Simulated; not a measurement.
# Timings for InSi2H6F: LDA, CCSD(T) and more

InSi2H6F (SMILES [F][InH][SiH2][SiH3]) has 10 atoms, and is taken here as neutral and with spin multiplicity 1. A run at the CCSD(T)/def2-TZVPP level (249 basis functions) took 2.6 min, on 4 threads of an Arm Neoverse V2. Every run below took under five minutes.

Neighbour distances include: In–Si 2.56 Å, In–F 1.97 Å, Si–Si 2.34 Å, In–H 1.71 Å. Single points, computed with an electronic-structure code. Settings: core potential. Each one ran with 4 threads of an Arm Neoverse V2.

| Method | Basis | Energy (hartree) | Correlation energy (hartree) | HOMO–LUMO gap (eV) | Dipole (D) | Wall time | Notes |
| --- | --- | --- | --- | --- | --- | --- | --- |
| LDA | def2-TZVPP (249 functions) | −869.32771 | – | 3.76 | – | 1.2 s |  |
| revPBE-D4 | def2-TZVPP (249 functions) | −872.57223 | – | 3.94 | – | 1.9 s |  |
| B97M-V | def2-TZVPP (249 functions) | −872.47715 | – | 4.18 | – | 8.5 s |  |
| r²SCAN-D4 | def2-TZVPP (249 functions) | −872.63272 | – | 4.33 | 2.87 | 4.3 s | also forces |
| BHLYP-D4 | def2-TZVPP (249 functions) | −872.54864 | – | 7.25 | – | 3.2 s |  |
| HSE06-D4 | def2-TZVPP (249 functions) | −872.29834 | – | 4.91 | – | 3.4 s |  |
| PBE0-D4 | def2-TZVPP (249 functions) | −872.31813 | – | 5.66 | – | 3.4 s |  |
| B2PLYP | def2-TZVPP (249 functions) | −872.13869 | – | – | – | 5.5 s | 15 frozen orbitals |
| MP2 | def2-QZVPP (459 functions) | −871.14577 | −1.02717 | – | – | 17 s | 15 frozen orbitals |
| RPA@PBE | def2-TZVPP (249 functions) | −871.33212 | −1.31266 | – | – | 4.9 s | 15 frozen orbitals |
| CCSD(T) | def2-TZVPP (249 functions) | −870.95768 | −0.86336 | – | – | 2.6 min | 15 frozen orbitals |

At the same numerical settings on the same kind of machine, B2PLYP/def2-TZVPP took about 4.4 times as long as LDA/def2-TZVPP, RPA@PBE/def2-TZVPP about 3.9 times and CCSD(T)/def2-TZVPP about 120 times. No ratio to LDA/def2-TZVPP is drawn for r²SCAN-D4/def2-TZVPP or MP2/def2-QZVPP, since the runs differ in settings.

The CCSD(T)/def2-TZVPP run was launched with `dft run in.yaml --threads 4 --pin off --events-out ev --progress --plain --max-ram 10444MiB`.

Each time is the wall time of a single run on a shared host, where other jobs can slow it. The times of the program are those of a development build of December 2026. Unless noted, its times include a search for a lower state from other starts. The results hold for the settings shown, and need not be converged.
